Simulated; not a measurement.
# C2H7GaS: results and run times by method

C2H7GaS has 11 atoms, and is taken here as neutral and with spin multiplicity 1. A run at the CCSD(T)/def2-TZVPP level (250 basis functions) took 1.7 min, on 8 threads of an Arm Neoverse V1. Every run below took under five minutes.

Neighbour distances: Ga–S 2.22 Å, Ga–C 1.96 Å, S–H 1.34 Å, C–H 1.09 Å. The geometry need not be a minimum. Single points, computed with an electronic-structure code. Hardware for each run: 8 threads of an Arm Neoverse V1.

| Method | Basis | Energy (hartree) | Correlation energy (hartree) | HOMO–LUMO gap (eV) | Wall time | Notes |
| --- | --- | --- | --- | --- | --- | --- |
| BLYP-D4 | def2-TZVPP (250 functions) | −2403.59464 | – | – | 1.2 s |  |
| PBE-D4 | def2-TZVPP (250 functions) | −2402.98982 | – | – | 1.3 s |  |
| B97M-V | def2-TZVPP (250 functions) | −2403.09656 | – | – | 4.6 s |  |
| r²SCAN-D4 | def2-TZVPP (250 functions) | −2403.47912 | – | – | 2.8 s |  |
| HF | STO-3G (44 functions) | −2372.99081 | – | – | 0.15 s |  |
| B3LYP-D4 | def2-TZVPP (250 functions) | −2403.65501 | – | – | 1.8 s |  |
| PBE0-D4 | def2-TZVPP (250 functions) | −2403.07924 | – | 6.72 | 2.0 s |  |
| ωB97M-V | def2-TZVPP (250 functions) | −2403.38274 | – | – | 5.5 s |  |
| B2PLYP | def2-TZVPP (250 functions) | −2402.99335 | – | – | 3.4 s | 16 frozen orbitals |
| MP2 | def2-QZVPP (483 functions) | −2401.79474 | −1.05557 | – | 23 s | 16 frozen orbitals |
| RPA@PBE | def2-TZVPP (250 functions) | −2401.90099 | −1.27668 | – | 3.0 s | 16 frozen orbitals |
| CCSD(T) | def2-TZVPP (250 functions) | −2401.52846 | −0.84431 | – | 1.7 min | 16 frozen orbitals |

With matching settings and hardware, B2PLYP/def2-TZVPP took about 2.6 times as long as PBE-D4/def2-TZVPP, RPA@PBE/def2-TZVPP about 2.3 times and CCSD(T)/def2-TZVPP about 77 times. No ratio to PBE-D4/def2-TZVPP is drawn for MP2/def2-QZVPP, since the runs differ in settings.

The CCSD(T)/def2-TZVPP run was launched with `dft run in.yaml --threads 8 --pin off --events-out ev --progress --plain --max-ram 19148MiB`.

Each time is the wall time of a single run on a shared host, where other jobs can slow it. The program was a development build of December 2026, and later builds may differ in speed. Unless noted, its times include a search for a lower state from other starts. The results hold for the settings shown, and need not be converged.
